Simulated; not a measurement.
# How long does ωB97X take for C8H16HfN2O?

C8H16HfN2O has 28 atoms, and is taken here as neutral and with spin multiplicity 3, which need not be its ground state. A run at the ωB97X/def2-TZVP level (477 basis functions) needed 8.5 s, on one NVIDIA H100 GPU and 11 threads of an AMD EPYC 7R13 (Zen 3). Every run below took under ten seconds.

Neighbour distances include: Hf–O 1.93 Å, Hf–N 2.05 to 2.06 Å, Hf–C 2.52 to 3.12 Å, C–O 1.38 Å. Single point with forces, computed with an electronic-structure code. Settings: def2-TZVP (477 functions); unrestricted; no search from other starts; core potential. ωB97X took 8.5 s on one NVIDIA H100 GPU and 11 threads of an AMD EPYC 7R13 (Zen 3). Result: energy −547.27700 hartree, dipole 5.52 D.

Another geometry was used too. Neighbour distances include: Hf–O 1.89 Å, Hf–N 2.10 to 2.11 Å, Hf–C 2.50 to 3.13 Å, C–O 1.38 Å. The geometry need not be a minimum. Single point, run with an electronic-structure code. Settings: def2-TZVP (477 functions); restricted open-shell; core potential. LC-ωPBE took 8.0 s on one NVIDIA H100 GPU and 11 threads of an AMD EPYC 7R13 (Zen 3). Result: energy −547.03395 hartree.

The ωB97X run was launched with `dft run in.yaml --threads 11 --pin off --events-out ev --progress --plain --max-ram 174080MiB --backend cuda --devices 0, --max-vram 75GiB`.

Each time is the wall time of a single run on a host shared with other jobs, which makes it rough. The times of the program are those of a development build of December 2026. Unless noted, its times include a search for a lower state from other starts. Results belong to these settings; their convergence is not shown here.
